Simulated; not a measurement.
# The cost of calculations on B16AsP15

The system is a supercell of composition B16AsP15. A run at the HSE06 level (32 atoms, 1×1×1 shifted k mesh) finished in 8.5 s, on 8 threads of an Intel Xeon Platinum 8559C (Emerald Rapids), building on an earlier run. Every run below took under ten seconds.

Cell: 32 atoms, edges of 7.878 Å, angles of 109.5°, 11.76 Å³ per atom. Single points with forces, run with an electronic-structure code. Settings: a 1×1×1 shifted k mesh; no spin polarisation. Each run used 8 threads of an Intel Xeon Platinum 8559C (Emerald Rapids).
- PBE (plane waves to 550 eV with PAW (an earlier set)): 2.5 s; gap 3.43 eV, largest force 0.000 eV/Å
- r²SCAN (plane waves to 500 eV with PAW (an earlier set)): 2.3 s; gap 3.74 eV, largest force 0.065 eV/Å
- HSE06 (plane waves to 420 eV with PAW (an earlier set); started from an earlier run; also populations and analysis of states): 8.5 s; largest force 0.060 eV/Å

No ratio to PBE is drawn for r²SCAN or HSE06, since the runs differ in settings. At one k point in this cell, the results of HSE06 may be off.

The HSE06 run was launched with `dft run input.yaml --threads 8 --pin off --max-ram 19783MiB --backend cpu --events-out ev --progress --plain --runs-dir out`.

Each time is the wall time of a single run on a shared host, where other jobs can slow it. The times of the program are those of a development build of December 2026. Gaps lie between the cell's highest filled and lowest empty level on the k mesh. The 1×1×1 mesh is coarse, and a denser one would cost more. Results belong to these settings; their convergence is not shown here.
